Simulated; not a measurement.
# CH6BClOSi: results and run times by method

CH6BClOSi (SMILES COB([SiH3])Cl) has 11 atoms, and is taken here as neutral and with spin multiplicity 1. A run at the CCSD(T)/def2-TZVPP level (261 basis functions) finished in 2.8 min, on 4 threads of an Arm Neoverse V2.

Neighbour distances include: B–Cl 1.78 Å, B–Si 2.02 Å, C–O 1.42 Å, B–O 1.33 Å. Single points, computed with an electronic-structure code. Hardware for each run: 4 threads of an Arm Neoverse V2.

| Method | Basis | Energy (hartree) | Correlation energy (hartree) | HOMO–LUMO gap (eV) | Dipole (D) | Wall time | Notes |
| --- | --- | --- | --- | --- | --- | --- | --- |
| PBE-D4 | def2-TZVPP (261 functions) | −891.11608 | – | 4.99 | 2.17 | 2.7 s | also forces |
| r²SCAN-D4 | def2-TZVPP (261 functions) | −891.49417 | – | 5.51 | 2.15 | 5.5 s | also forces |
| PBE0-D4 | def2-TZVPP (261 functions) | −891.19547 | – | 7.17 | – | 3.4 s |  |
| ωB97M-V | def2-TZVPP (261 functions) | −891.52057 | – | 11.29 | 2.13 | 13 s | also forces |
| ωB97X-V | def2-TZVPP (261 functions) | −891.47452 | – | 11.69 | – | 8.5 s |  |
| B2PLYP | def2-TZVPP (261 functions) | −891.26461 | – | – | – | 6.0 s | 13 frozen orbitals |
| MP2 | def2-QZVPP (491 functions) | −890.40988 | −0.88801 | – | – | 24 s | 13 frozen orbitals |
| CCSD(T) | def2-TZVPP (261 functions) | −890.40833 | −0.91470 | – | – | 2.8 min | 13 frozen orbitals |

On like hardware and at like settings, r²SCAN-D4/def2-TZVPP took about 2.1 times as long as PBE-D4/def2-TZVPP, and ωB97M-V/def2-TZVPP about 4.7 times. No ratio to PBE-D4/def2-TZVPP is drawn for the other higher levels, since the runs differ in settings.

The CCSD(T)/def2-TZVPP run was launched with `dft run in.yaml --threads 4 --pin off --events-out ev --progress --plain --max-ram 10444MiB`.

Each time is the wall time of a single run on a shared host, where other jobs can slow it. The program was a development build of December 2026, and later builds may differ in speed. Unless noted, its times include a search for a lower state from other starts. The results hold for the settings shown, and need not be converged.
